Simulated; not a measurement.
# What r²SCAN and CCSD(T) cost for CFLiO

CFLiO (SMILES O=[C][Li-][F]) has 4 atoms, and is taken here with a charge of −1 and with spin multiplicity 2. A run at the CCSD(T)/def2-SVPD level (78 basis functions) needed 59 s, on 1 thread of an AMD EPYC (Zen 3). Every run below took under five minutes.

Neighbour distances: C–O 1.19 Å, Li–F 1.68 Å, Li–C 2.07 Å. Single points, computed with an electronic-structure code. Settings: unrestricted. Hardware for each run: 1 thread of an AMD EPYC (Zen 3).

| Method | Basis | Energy (hartree) | Correlation energy (hartree) | Wall time | Notes |
| --- | --- | --- | --- | --- | --- |
| PBE0 | def2-TZVPD (134 functions) | −220.61405 | – | 65 s | also forces |
| MP2 | def2-TZVPPD (139 functions) | −220.45097 | −0.68165 | 37 s | 3 frozen orbitals |
| CCSD(T) | def2-SVPD (78 functions) | −220.07640 | −0.55876 | 59 s | 3 frozen orbitals |

No ratio to PBE0/def2-TZVPD is drawn for MP2/def2-TZVPPD or CCSD(T)/def2-SVPD, since the runs differ in settings. The highest filled level lies above zero in at least one run, where the extra charge is then held only by the finite basis.

Another geometry was used too. Neighbour distances: C–O 1.23 Å, Li–F 1.62 Å, Li–C 1.95 Å. Single point, run with an electronic-structure code. Settings: def2-SVPD (78 functions); unrestricted; no search from other starts. r²SCAN-D4 took 10 s on 1 thread of an AMD EPYC (Zen 3). Result: energy −220.49718 hartree.

The CCSD(T)/def2-SVPD run was launched with `dft run input.yaml --threads 1 --pin off --max-ram 2610MiB --events-out events.jsonl --progress --plain --runs-dir runs`.

Times are wall-clock times, each measured once on a shared host, where other jobs can slow it. The times of the program are those of a development build of December 2026. Unless noted, its times include a search for a lower state from other starts. Results belong to these settings; their convergence is not shown here.
